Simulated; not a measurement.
# How long does CCSD(T) take for Si3NH8Br?

Si3NH8Br (SMILES N[SiH](Br)[SiH2][SiH3]) has 13 atoms, and is taken here as neutral and with spin multiplicity 1. A run at the CCSD(T)/def2-SVP level (140 basis functions) needed 67 s, on 2 threads of an Intel Xeon at 2.5 GHz (Skylake/Cascade Lake). Every run below took under five minutes.

Neighbour distances include: Si–Br 2.28 Å, Si–Si 2.34 to 2.35 Å, Si–N 1.72 Å, Si–H 1.49 to 1.50 Å. Single points, run with an electronic-structure code. Each run used 2 threads of an Intel Xeon at 2.5 GHz (Skylake/Cascade Lake).

| Method | Basis | Energy (hartree) | Correlation energy (hartree) | HOMO–LUMO gap (eV) | Dipole (D) | Wall time | Notes |
| --- | --- | --- | --- | --- | --- | --- | --- |
| PBE0 | def2-SVPD (197 functions) | −3500.92738 | – | 7.28 | 1.99 | 33 s | also forces |
| MP2 | def2-TZVPP (317 functions) | −3499.32478 | −0.86510 | – | – | 45 s | 25 frozen orbitals |
| CCSD(T) | def2-SVP (140 functions) | −3498.55188 | −0.78807 | – | – | 67 s | 25 frozen orbitals |

No ratio to PBE0/def2-SVPD is drawn for MP2/def2-TZVPP or CCSD(T)/def2-SVP, since the runs differ in settings.

Another geometry was used too. Neighbour distances include: Si–Br 2.25 Å, Si–Si 2.31 to 2.32 Å, Si–N 1.72 Å, Si–H 1.46 to 1.48 Å. Single point, run with an electronic-structure code. Settings: def2-SVP (140 functions); no search from other starts. r²SCAN-D4 took 11 s on 2 threads of an Intel Xeon at 2.5 GHz (Skylake/Cascade Lake). Result: energy −3501.51279 hartree, HOMO–LUMO gap 5.16 eV.

The CCSD(T)/def2-SVP run was launched with `dft run input.yaml --threads 2 --pin off --max-ram 5220MiB --events-out events.jsonl --progress --plain --runs-dir runs`.

Each time is the wall time of a single run on a host shared with other jobs, which makes it rough. The program was a development build of December 2026, and later builds may differ in speed. Unless noted, its times include a search for a lower state from other starts. Results belong to these settings; their convergence is not shown here.
